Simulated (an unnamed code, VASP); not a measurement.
# How long does HSE06 take for Ba3MgF8?

The system is a crystal of composition Ba3MgF8. A run at the HSE06 level (12 atoms, 2×2×4 k mesh) took 62 s in the unnamed code, on one NVIDIA H100 GPU and 2 threads of an AMD EPYC 7R13 (Zen 3).

Cell: 12 atoms, space group Cmmm, edges of 7.151, 7.151 and 4.352 Å, angles of 90°, 90° and 111.1°, 17.30 Å³ per atom. Single points with forces, stress and bands on a path, computed with the unnamed code. Settings: no spin polarisation. Each run used one NVIDIA H100 GPU and 2 threads of an AMD EPYC 7R13 (Zen 3).

| Method | Basis | k mesh | Gap (eV) | Pressure (GPa) | Largest force (eV/Å) | Wall time | Notes |
| --- | --- | --- | --- | --- | --- | --- | --- |
| PBE | PAW, 420 eV | 4×4×6 | 5.20 | 1.9 | 0.082 | 29 s |  |
| r²SCAN | PAW, 500 eV | 4×4×6 | 5.73 | 0.0 | 0.004 | 22 s | also fields on a grid |
| HSE06 | PAW, 420 eV | 2×2×4 | 7.06 | 0.4 | 0.095 | 62 s | also fields on a grid |
| PBE0 | PAW, 420 eV | 2×2×4 | 7.83 | 0.3 | 0.093 | 68 s | also fields on a grid |

No ratio to PBE is drawn for r²SCAN, HSE06 or PBE0, since the runs differ in settings. A busy host probably lengthened the runs of PBE and r²SCAN.

Starting cell: 12 atoms, space group Cmmm, edges of 7.216, 7.216 and 4.407 Å, angles of 90°, 90° and 111.1°, 17.84 Å³ per atom. Relaxations of cell and atoms, computed with the unnamed code. Settings: a 4×4×6 k mesh; no spin polarisation. Each run used one NVIDIA H100 GPU and 2 threads of an AMD EPYC 7R13 (Zen 3).

| Method | Basis | Relaxed volume (Å³/atom) | Gap (eV) | Wall time |
| --- | --- | --- | --- | --- |
| PBEsol | PAW, 420 eV | 16.96 | 5.23 | 6.6 s |
| r²SCAN | PAW, 500 eV | 17.30 | 5.73 | 12 s |

No cost ratio is given, since the runs differ in settings.

Cell: 12 atoms, space group Cmmm, edges of 7.151, 7.151 and 4.352 Å, angles of 90°, 90° and 111.1°, 17.30 Å³ per atom. Single points with forces and stress, computed with VASP 6.6.1. Settings: no spin polarisation.

| Method | Basis | k mesh | Gap (eV) | Pressure (GPa) | Largest force (eV/Å) | Notes |
| --- | --- | --- | --- | --- | --- | --- |
| PBE | PAW (Ba_sv, F, Mg), 600 eV | 4×4×6 | 5.10 | 2.8 | 0.084 |  |
| r²SCAN | PAW (Ba_sv, F, Mg), 660 eV | 4×4×6 | 5.62 | 0.8 | 0.119 | also fields on a grid |
| HSE06 | PAW (Ba_sv, F, Mg), 520 eV | 2×2×4 | 6.96 | 1.4 | 0.038 | PRECFOCK = Fast |

Each step of the HSE06 (VASP) run was launched with `mpirun -np 1 vasp_std > vasp.out`.

Each time is the wall time of a single run on a shared host, where other jobs can slow it. Other jobs may have used the GPU too. The times of the unnamed code are those of a development build of December 2026. Gaps are read on the k mesh, which can miss the band edges. Results belong to these settings; their convergence is not shown here.
